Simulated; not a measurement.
Timings for AlSnPH6: HF and r²SCAN

AlSnPH6 has 9 atoms, and is taken here as neutral and with spin multiplicity 1. A run at the r²SCAN-D4/def2-SVP level (92 basis functions) took 0.99 s, on 2 threads of an Intel Xeon 6975P-C (Granite Rapids).

Neighbour distances include: Sn–P 2.60 Å, Al–Sn 2.86 Å, Al–P 2.80 Å, Sn–H 1.82 Å. Single points, run with an electronic-structure code. Hardware for each run: 2 threads of an Intel Xeon 6975P-C (Granite Rapids).

Method     Basis                    Energy (hartree)  HOMO–LUMO gap (eV)  Wall time  Notes
r²SCAN-D4  def2-SVP (92 functions)  −801.48319        2.90                0.99 s     no search from other starts; core potential
HF         STO-3G (51 functions)    −6542.60896       –                   0.32 s

No ratio is drawn from the two times, since the runs differ in settings.

The r²SCAN-D4/def2-SVP run was launched with:
    dft run input.yaml --threads 2 --pin off --max-ram 4350MiB --events-out events.jsonl --progress --plain --runs-dir runs

Times are wall-clock times, each measured once on a host shared with other jobs, which makes it rough. The times of the program are those of a development build of December 2026. Unless noted, its times include a search for a lower state from other starts. The results hold for the settings shown, and need not be converged.
